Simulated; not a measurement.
# The cost of calculations on Si2H6SeO

Si2H6SeO (SMILES O[SiH]=[Se].[SiH4]) has 10 atoms, and is taken here as neutral and with spin multiplicity 1. A run at the r²SCAN-D4/def2-SVP level (112 basis functions) needed 3.6 s, on 2 threads of an Intel Xeon at 2.5 GHz (Skylake/Cascade Lake). Every run below took under ten seconds.

Neighbour distances: Si–Se 2.09 Å, Si–O 1.61 Å, Si–H 1.45 to 1.47 Å, O–H 0.95 Å. No bond of normal length joins SiH2SeO and SiH4, which come within 2.83 Å. Single points, run with an electronic-structure code. Each one ran with 2 threads of an Intel Xeon at 2.5 GHz (Skylake/Cascade Lake).
- r²SCAN-D4 (def2-SVP, 112 functions; no search from other starts): 3.6 s; energy −3058.76758 hartree
- HF (STO-3G, 47 functions): 0.76 s; energy −3022.06285 hartree

No cost ratio is given, since the runs differ in settings.

The r²SCAN-D4/def2-SVP run was launched with `dft run input.yaml --threads 2 --pin off --max-ram 4350MiB --events-out events.jsonl --progress --plain --runs-dir runs`.

Each time is the wall time of a single run on a shared host, where other jobs can slow it. The program was a development build of December 2026, and later builds may differ in speed. Unless noted, its times include a search for a lower state from other starts. The results hold for the settings shown, and need not be converged.
